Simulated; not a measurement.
# The cost of calculations on Ir3BN4

The system is a crystal of composition Ir3BN4. A run at the r²SCAN level (8 atoms, 8×8×8 k mesh) needed 6.4 min, on 1 thread of an Intel Xeon Platinum 8259CL (Cascade Lake).

Cell: 8 atoms, space group Fmm2, edges of 5.515, 5.313 and 4.292 Å, angles of 69.2°, 64.2° and 46.7°, 10.25 Å³ per atom. Single points with forces, stress, bands on a path, DOS, Bader charges and populations, computed with an electronic-structure code. Settings: an 8×8×8 k mesh; no spin polarisation. Each run used 1 thread of an Intel Xeon Platinum 8259CL (Cascade Lake).

| Method | Basis | Gap (eV) | Pressure (GPa) | Largest force (eV/Å) | Wall time | Notes |
| --- | --- | --- | --- | --- | --- | --- |
| PBE | PAW, 420 eV | none | 0.0 | 0.006 | 4.7 min |  |
| r²SCAN | PAW, 500 eV | none | −5.3 | 0.246 | 6.4 min | also fields on a grid |

No ratio is drawn from the two times, since the runs differ in settings.

The r²SCAN run was launched with `dft run input.yaml --threads 1 --pin off --max-ram 2560MiB --backend cpu --events-out ev --progress --plain --runs-dir out`.

Each time is the wall time of a single run on a shared host, where other jobs can slow it. The times of the program are those of a development build of December 2026. Results belong to these settings; their convergence is not shown here.
